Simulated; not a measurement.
# What PBE and PBE0 cost for C40H34S8

C40H34S8 has 82 atoms, and is taken here with a charge of −1 and with spin multiplicity 2. A run at the PBE0-D4/def2-SVP level (874 basis functions) needed 17 s, on one NVIDIA H100 GPU and 4 threads of an AMD EPYC 7R13 (Zen 3).

Neighbour distances: C–S 1.73 to 1.76 Å, C–C 1.38 to 1.50 Å, C–H 1.10 to 1.11 Å. Single points, computed with an electronic-structure code. Settings: def2-SVP (874 functions); unrestricted; no search from other starts; density fitting. Each one ran with one NVIDIA H100 GPU and 4 threads of an AMD EPYC 7R13 (Zen 3).
- PBE-D4 (started from an earlier run): 12 s; energy −4725.08598 hartree
- PBE0-D4: 17 s; energy −4725.46057 hartree

No cost ratio is given, since the runs differ in settings.

The PBE0-D4 run was launched with `dft run in.yaml --threads 4 --pin off --events-out ev --progress --plain --max-ram 46080MiB --backend cuda --devices 0, --max-vram 37GiB`.

Times are wall-clock times, each measured once on a shared host, where other jobs can slow it. Other jobs may have used the GPU too. The program was a development build of December 2026, and later builds may differ in speed. Results belong to these settings; their convergence is not shown here.
